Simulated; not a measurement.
# Timings for ScRe2: PBE and r²SCAN

The system is a crystal of composition ScRe2. A relaxation of cell and atoms at the r²SCAN level (12 atoms, 9×9×6 k mesh) finished in 1.7 min, on 4 threads of an Arm Neoverse V2. Every run below took under ten minutes.

Starting cell: 12 atoms, space group P6_3/mmc, edges of 5.280, 5.280 and 8.575 Å, angles of 90°, 90° and 120°, 17.25 Å³ per atom. Relaxations of cell and atoms, computed with an electronic-structure code. Settings: no spin polarisation.
- PBE (plane waves to 420 eV with PAW; 12×12×6 mesh): 6.3 min on 1 thread of an Arm Neoverse V1; relaxed volume 17.35 Å³/atom, no gap
- r²SCAN (plane waves to 500 eV with PAW; 9×9×6 mesh): 1.7 min on 4 threads of an Arm Neoverse V2; relaxed volume 17.13 Å³/atom, no gap

No ratio is drawn from the two times, since the runs differ in hardware and settings.

The r²SCAN run was launched with `dft run input.yaml --threads 4 --pin off --max-ram 8192MiB --backend cpu --events-out ev --progress --plain --runs-dir out`.

Times are wall-clock times, each measured once on a shared host, where other jobs can slow it. The times of the program are those of a development build of December 2026. Results belong to these settings; their convergence is not shown here.
